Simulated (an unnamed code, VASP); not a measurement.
# Sc3TlSi: results and run times by method

The system is a crystal of composition Sc3TlSi. A run at the PBE0 level (5 atoms, 2×2×2 k mesh) took 30 s in the unnamed code, on 2 threads of an Intel Xeon Platinum 8375C (Ice Lake).

Cell: 5 atoms, space group Pm-3m, edges of 4.665 Å, angles of 90°, 20.30 Å³ per atom. Single point with forces, stress, DOS, Bader charges, populations and fields on a grid, run with the unnamed code. Settings: plane waves to 420 eV with PAW; a 2×2×2 k mesh; no spin polarisation. PBE0 took 30 s on 2 threads of an Intel Xeon Platinum 8375C (Ice Lake). Result: gap 0.99 eV, pressure 19.3 GPa.

The cell is the same as above. Single point, run with VASP 6.6.1. Settings: plane waves to 500 eV with PAW (Sc_sv, Si, Tl_d); a 4×4×4 k mesh; no spin polarisation. PBE result: no gap, pressure 19.4 GPa.

The PBE0 run was launched with `dft run input.yaml --threads 2 --pin off --max-ram 5120MiB --backend cpu --events-out ev --progress --plain --runs-dir out`.

Times are wall-clock times, each measured once on a shared host, where other jobs can slow it. The unnamed code was a development build of December 2026, and later builds may differ in speed. Gaps are read on the k mesh, which can miss the band edges. Results belong to these settings; their convergence is not shown here.
